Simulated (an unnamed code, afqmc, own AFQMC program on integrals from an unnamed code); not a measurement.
# C4H5F2 at 9 levels of theory: results, times and hardware

C4H5F2 has 11 atoms, and is taken here as neutral and with spin multiplicity 2. A run at the CCSD(T)/def2-TZVPP level (256 basis functions) finished in 14 s in the unnamed code, on one NVIDIA H100 GPU and 1 thread of an AMD EPYC 7R13 (Zen 3).

Neighbour distances: C–F 1.36 Å, C–C 1.49 to 1.55 Å, C–H 1.09 to 1.10 Å. Single points, run with the unnamed code. Settings: unrestricted. Each run used one NVIDIA H100 GPU and 1 thread of an AMD EPYC 7R13 (Zen 3).

| Method | Basis | Energy (hartree) | Correlation energy (hartree) | Wall time | Notes |
| --- | --- | --- | --- | --- | --- |
| PBE | def2-TZVP (216 functions) | −354.78598 | – | 2.8 s |  |
| r²SCAN | def2-TZVP (216 functions) | −355.00841 | – | 4.2 s |  |
| B3LYP | def2-TZVP (216 functions) | −355.18142 | – | 5.5 s |  |
| PBE0 | def2-TZVP (216 functions) | −354.80607 | – | 4.6 s |  |
| ωB97M-V | def2-TZVP (216 functions) | −355.06009 | – | 5.5 s |  |
| B2PLYP | def2-TZVP (216 functions) | −354.92349 | – | 3.7 s | 6 frozen orbitals |
| MP2 | def2-QZVPP (492 functions) | −354.56223 | −1.21211 | 6.0 s | 6 frozen orbitals |
| CCSD(T) | def2-TZVPP (256 functions) | −354.53577 | −1.20088 | 14 s | 6 frozen orbitals |

No ratio to PBE/def2-TZVP is drawn for the higher levels, because of different settings or searches for a lower state.

The geometry is the same as above. Single point, computed with afqmc (an in-house AFQMC program). Settings: def2-SVP (109 functions); unrestricted; 35 correlated electrons; integrals made beforehand. AFQMC/CISD (phaseless, with the CISD trial state; statistical error 0.80 millihartree) result: energy −353.86503 hartree.

The CCSD(T)/def2-TZVPP run was launched with `dft run in.yaml --threads 1 --pin off --events-out ev --progress --plain --max-ram 24576MiB --backend cuda --devices 0, --max-vram 18GiB`.

Each time is the wall time of a single run on a shared host, where other jobs can slow it. Other jobs may have used the GPU too. The times of the unnamed code are those of a development build of December 2026. Unless noted, its times include a search for a lower state from other starts. Results belong to these settings; their convergence is not shown here.
